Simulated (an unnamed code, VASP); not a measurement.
LiZnPO4 at 2 levels of theory: results, times and hardware

The system is a periodic cell of composition LiZnPO4. A run at the r²SCAN level (28 atoms, 3×5×4 k mesh) needed 4.9 min in the unnamed code, on 1 thread of an Arm Neoverse V1.

Cell: 28 atoms, space group Pna2_1, edges of 10.172, 5.036 and 6.774 Å, angles of 90°, 12.39 Å³ per atom. Single points with forces, stress, populations and field gradients, computed with the unnamed code. Settings: a 3×5×4 k mesh; no spin polarisation. Hardware for each run: 1 thread of an Arm Neoverse V1.

Method  Basis        Gap (eV)  Pressure (GPa)  Largest force (eV/Å)  Wall time  Notes
PBE     PAW, 420 eV  4.14      −0.2            0.136                 2.6 min    also fields on a grid
r²SCAN  PAW, 500 eV  4.70      −5.2            0.434                 4.9 min

No cost ratio is given, since the runs differ in settings.

The cell is the same as above. Single point with forces, stress and field gradients, run with VASP 6.6.1. Settings: plane waves to 720 eV with PAW (Li_sv, O, P, Zn); a 3×5×4 k mesh; no spin polarisation. r²SCAN result: gap 4.72 eV, pressure −5.8 GPa, largest force 0.566 eV/Å.

The forces show that the atoms are well away from equilibrium.

The r²SCAN (unnamed code) run was launched with:
    dft run input.yaml --threads 1 --pin off --max-ram 2560MiB --backend cpu --events-out ev --progress --plain --runs-dir out

Each time is the wall time of a single run on a host shared with other jobs, which makes it rough. The unnamed code was a development build of December 2026, and later builds may differ in speed. Gaps are read on the k mesh, which can miss the band edges. The results hold for the settings shown, and need not be converged.
